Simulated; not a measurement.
# How long does PBE0 take for CoH4O2Cl2?

CoH4O2Cl2 has 9 atoms, and is taken here with a charge of +1 and with spin multiplicity 1. A run at the PBE0-D4/def2-TZVP level (205 basis functions) took 3.5 s, on 4 threads of an AMD EPYC 9R45 (Zen 5).

Neighbour distances: Co–Cl 2.21 Å, Co–O 2.04 Å, O–H 0.97 to 0.99 Å. Single points, computed with an electronic-structure code. Settings: def2-TZVP (205 functions); no search from other starts. Hardware for each run: 4 threads of an AMD EPYC 9R45 (Zen 5).
- PBE-D4 (started from an earlier run): 0.95 s; energy −2455.15194 hartree
- r²SCAN-D4 (started from an earlier run): 1.9 s; energy −2455.75281 hartree, HOMO–LUMO gap 0.31 eV
- PBE0-D4: 3.5 s; energy −2455.17255 hartree, HOMO–LUMO gap 2.66 eV

No ratio to PBE-D4 is drawn for r²SCAN-D4 or PBE0-D4, because of different settings or a start from an earlier run.

The PBE0-D4 run was launched with `dft run in.yaml --threads 4 --pin off --events-out ev --progress --plain --max-ram 8704MiB`.

Times are wall-clock times, each measured once on a shared host, where other jobs can slow it. The times of the program are those of a development build of December 2026. The results hold for the settings shown, and need not be converged.
